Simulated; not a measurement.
# What PBE and B2PLYP cost for TiSi4

TiSi4 has 5 atoms, and is taken here as neutral and with spin multiplicity 5, which need not be its ground state. A run at the B2PLYP/def2-TZVP level (193 basis functions) finished in 21 s, on 4 threads of an Arm Neoverse V2, building on an earlier run.

Neighbour distances: Ti–Si 2.58 to 2.71 Å, Si–Si 2.35 to 2.51 Å. Single points, computed with an electronic-structure code. Settings: unrestricted; no search from other starts. Each one ran with 4 threads of an Arm Neoverse V2.

| Method | Basis | Energy (hartree) | Wall time | Notes |
| --- | --- | --- | --- | --- |
| PBE-D4 | def2-TZVP (193 functions) | −2006.59424 | 15 s | started from an earlier run |
| r²SCAN-D4 | def2-TZVP (193 functions) | −2007.24312 | 41 s | started from an earlier run |
| HF | 6-31G (79 functions) | −2003.78093 | 2.5 s |  |
| B3LYP-D4 | 6-31G (79 functions) | −2007.19147 | 4.9 s |  |
| PBE0-D4 | def2-TZVP (193 functions) | −2006.69750 | 26 s | started from an earlier run |
| ωB97M-V | def2-TZVP (193 functions) | −2007.21793 | 99 s | started from an earlier run |
| B2PLYP | def2-TZVP (193 functions) | −2006.68556 | 21 s | 25 frozen orbitals; started from an earlier run |

On like hardware and at like settings, B3LYP-D4/6-31G took about 2.0 times as long as HF/6-31G. No ratio to HF/6-31G is drawn for PBE0-D4/def2-TZVP, ωB97M-V/def2-TZVP or B2PLYP/def2-TZVP, since the runs differ in settings. ⟨S²⟩ of the unrestricted determinant reaches 6.19, against 6.00 for a pure spin state.

The B2PLYP/def2-TZVP run was launched with `dft run in.yaml --threads 4 --pin off --events-out ev --progress --plain --max-ram 4787MiB`.

Each time is the wall time of a single run on a host shared with other jobs, which makes it rough. The times of the program are those of a development build of December 2026. The results hold for the settings shown, and need not be converged.
